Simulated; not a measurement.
# Timings for C5H5Cl4Nb: PBE, HSE06 and more

C5H5Cl4Nb has 15 atoms, and is taken here with a charge of −1 and with spin multiplicity 2. A run at the HSE06-D4/def2-TZVP level (373 basis functions) needed 18 s, on 4 threads of an Intel Xeon 6975P-C (Granite Rapids), building on an earlier run.

Neighbour distances: Nb–Cl 2.37 Å, Nb–C 2.43 to 2.44 Å, C–C 1.43 Å, C–H 1.10 Å. Single points, computed with an electronic-structure code. Settings: def2-TZVP (373 functions); unrestricted; no search from other starts; core potential. Hardware for each run: 4 threads of an Intel Xeon 6975P-C (Granite Rapids).
- PBE-D4 (started from an earlier run): 8.5 s; energy −2090.83093 hartree
- HSE06-D4 (started from an earlier run): 18 s; energy −2090.91844 hartree
- PBE0-D4: 23 s; energy −2090.96254 hartree

No ratio to PBE-D4 is drawn for HSE06-D4 or PBE0-D4, because of different settings or a start from an earlier run. The highest filled level lies above zero in at least one run, where the extra charge is then held only by the finite basis.

The HSE06-D4 run was launched with `dft run in.yaml --threads 4 --pin off --events-out ev --progress --plain --max-ram 6963MiB`.

Times are wall-clock times, each measured once on a shared host, where other jobs can slow it. The program was a development build of December 2026, and later builds may differ in speed. The results hold for the settings shown, and need not be converged.
